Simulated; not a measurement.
# HSeO2F at 3 levels of theory: results, times and hardware

HSeO2F (SMILES O=[Se](O)F) has 5 atoms, and is taken here as neutral and with spin multiplicity 1. A run at the CCSD(T)/def2-TZVPP level (155 basis functions) took 2.0 min, on 1 thread of an Arm Neoverse V2. Every run below took under five minutes.

Neighbour distances: Se–F 1.78 Å, Se–O 1.61 to 1.80 Å, O–H 0.98 Å. Single points, run with an electronic-structure code. Each run used 1 thread of an Arm Neoverse V2.

| Method | Basis | Energy (hartree) | Correlation energy (hartree) | HOMO–LUMO gap (eV) | Dipole (D) | Wall time | Notes |
| --- | --- | --- | --- | --- | --- | --- | --- |
| PBE0 | def2-TZVPD (186 functions) | −2651.99420 | – | 7.27 | 1.73 | 8.7 s | also forces |
| CCSD(T) | def2-TZVPP (155 functions) | −2650.69376 | −1.05887 | – | – | 2.0 min | 12 frozen orbitals |

No ratio is drawn from the two times, since the runs differ in settings.

Another geometry was used too. Neighbour distances: Se–F 1.87 Å, Se–O 1.53 to 1.76 Å, O–H 0.96 Å. Single point, computed with an electronic-structure code. Settings: def2-SVP (79 functions); no search from other starts. r²SCAN-D4 took 1.8 s on 1 thread of an Arm Neoverse V2. Result: energy −2651.77367 hartree.

The CCSD(T)/def2-TZVPP run was launched with `dft run input.yaml --threads 1 --pin off --max-ram 2610MiB --events-out events.jsonl --progress --plain --runs-dir runs`.

Each time is the wall time of a single run on a shared host, where other jobs can slow it. The program was a development build of December 2026, and later builds may differ in speed. Unless noted, its times include a search for a lower state from other starts. Results belong to these settings; their convergence is not shown here.
